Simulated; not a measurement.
# What PBE and HSE06 cost for LiSi47O95

The system is a supercell of composition LiSi47O95 with a charge of −1 per cell. A run at the HSE06 level (143 atoms, 1×1×1 k mesh) took 3.2 min, on 8 threads of an Intel Xeon 6975P-C (Granite Rapids), building on an earlier run. Every run below took under five minutes.

Cell: 143 atoms, edges of 11.362, 14.372 and 14.189 Å, angles of 90°, 90° and 108.4°, 15.37 Å³ per atom. Single points with forces, run with an electronic-structure code. Settings: a 1×1×1 k mesh; no spin polarisation. Hardware for each run: 8 threads of an Intel Xeon 6975P-C (Granite Rapids).
- PBE (plane waves to 420 eV with PAW (an earlier set); started from an earlier run): 5.7 s; gap 3.70 eV, largest force 0.025 eV/Å
- r²SCAN (plane waves to 500 eV with PAW (an earlier set)): 19 s; gap 4.31 eV, largest force 0.563 eV/Å
- HSE06 (plane waves to 420 eV with PAW (an earlier set); started from an earlier run; also populations and analysis of states): 3.2 min; gap 5.39 eV, largest force 0.687 eV/Å

No ratio to PBE is drawn for r²SCAN or HSE06, since the runs differ in settings. The gap is 1.69 eV wider with HSE06 than with PBE.

The HSE06 run was launched with `dft run input.yaml --threads 8 --pin off --max-ram 19783MiB --backend cpu --events-out ev --progress --plain --runs-dir out`.

Times are wall-clock times, each measured once on a host shared with other jobs, which makes it rough. The times of the program are those of a development build of December 2026. Gaps lie between the cell's highest filled and lowest empty level on the k mesh. The results hold for the settings shown, and need not be converged.
